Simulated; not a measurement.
# The cost of calculations on CH3BF

CH3BF has 6 atoms, and is taken here with a charge of +1 and with spin multiplicity 1. A run at the r²SCAN-D4/def2-SVP level (57 basis functions) took 0.48 s, on 2 threads of an Intel Xeon 6975P-C (Granite Rapids). Every run below took under ten seconds.

Neighbour distances include: C–F 1.52 Å, B–F 1.38 Å, B–C 1.49 Å, C–H 1.09 Å. Single points, computed with an electronic-structure code. Hardware for each run: 2 threads of an Intel Xeon 6975P-C (Granite Rapids).
- r²SCAN-D4 (def2-SVP, 57 functions; no search from other starts): 0.48 s; energy −163.99943 hartree, HOMO–LUMO gap 7.46 eV
- HF (STO-3G, 18 functions): 0.08 s; energy −161.28015 hartree

No ratio is drawn from the two times, since the runs differ in settings.

The r²SCAN-D4/def2-SVP run was launched with `dft run input.yaml --threads 2 --pin off --max-ram 4350MiB --events-out events.jsonl --progress --plain --runs-dir runs`.

Each time is the wall time of a single run on a shared host, where other jobs can slow it. The times of the program are those of a development build of December 2026. Unless noted, its times include a search for a lower state from other starts. The results hold for the settings shown, and need not be converged.
